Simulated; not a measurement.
# How long does CCSD(T) take for C4H8F2OSi?

C4H8F2OSi (SMILES FC(F)C1CCO[SiH2]1) has 16 atoms, and is taken here as neutral and with spin multiplicity 1. A run at the CCSD(T)/def2-SVP level (156 basis functions) finished in 51 s, on 4 threads of an Arm Neoverse V2. Every run below took under a minute.

Neighbour distances include: Si–O 1.68 Å, Si–C 1.92 Å, C–F 1.37 Å, C–O 1.42 Å. Single points, run with an electronic-structure code. Each one ran with 4 threads of an Arm Neoverse V2.

| Method | Basis | Energy (hartree) | Correlation energy (hartree) | Wall time | Notes |
| --- | --- | --- | --- | --- | --- |
| MP2 | def2-TZVPP (371 functions) | −720.55257 | −1.51954 | 10 s | 12 frozen orbitals |
| CCSD(T) | def2-SVP (156 functions) | −719.70315 | −1.28965 | 51 s | 12 frozen orbitals |

No cost ratio is given, since the runs differ in settings.

Another geometry was used too. Neighbour distances include: Si–O 1.63 Å, Si–C 1.92 Å, C–F 1.36 Å, C–O 1.41 Å. Single point, computed with an electronic-structure code. Settings: def2-SVP (156 functions); no search from other starts. r²SCAN-D4 took 2.1 s on 4 threads of an Arm Neoverse V2. Result: energy −721.01159 hartree.

The CCSD(T)/def2-SVP run was launched with `dft run input.yaml --threads 4 --pin off --max-ram 7830MiB --events-out events.jsonl --progress --plain --runs-dir runs`.

Times are wall-clock times, each measured once on a host shared with other jobs, which makes it rough. The times of the program are those of a development build of December 2026. Unless noted, its times include a search for a lower state from other starts. The results hold for the settings shown, and need not be converged.
